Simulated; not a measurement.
# The cost of calculations on GaNHOCl

GaNHOCl (SMILES [NH][O][Ga+][Cl]) has 5 atoms, and is taken here with a charge of +1 and with spin multiplicity 2. A run at the r²SCAN-D4/def2-SVP level (83 basis functions) needed 5.1 s, on 1 thread of an Intel Xeon 6975P-C (Granite Rapids). Every run below took under ten seconds.

Neighbour distances: Ga–Cl 2.12 Å, Ga–O 2.22 Å, N–O 1.21 Å, N–H 1.04 Å. Single points, run with an electronic-structure code. Settings: unrestricted. Hardware for each run: 1 thread of an Intel Xeon 6975P-C (Granite Rapids).

| Method | Basis | Energy (hartree) | Wall time | Notes |
| --- | --- | --- | --- | --- |
| r²SCAN-D4 | def2-SVP (83 functions) | −2514.67255 | 5.1 s | no search from other starts |
| HF | STO-3G (38 functions) | −2483.41481 | 6.3 s |  |

No cost ratio is given, since the runs differ in settings. ⟨S²⟩ of the unrestricted determinant reaches 1.41, against 0.75 for a pure spin state.

The r²SCAN-D4/def2-SVP run was launched with `dft run input.yaml --threads 1 --pin off --max-ram 2610MiB --events-out events.jsonl --progress --plain --runs-dir runs`.

Each time is the wall time of a single run on a host shared with other jobs, which makes it rough. The program was a development build of December 2026, and later builds may differ in speed. Unless noted, its times include a search for a lower state from other starts. The results hold for the settings shown, and need not be converged.
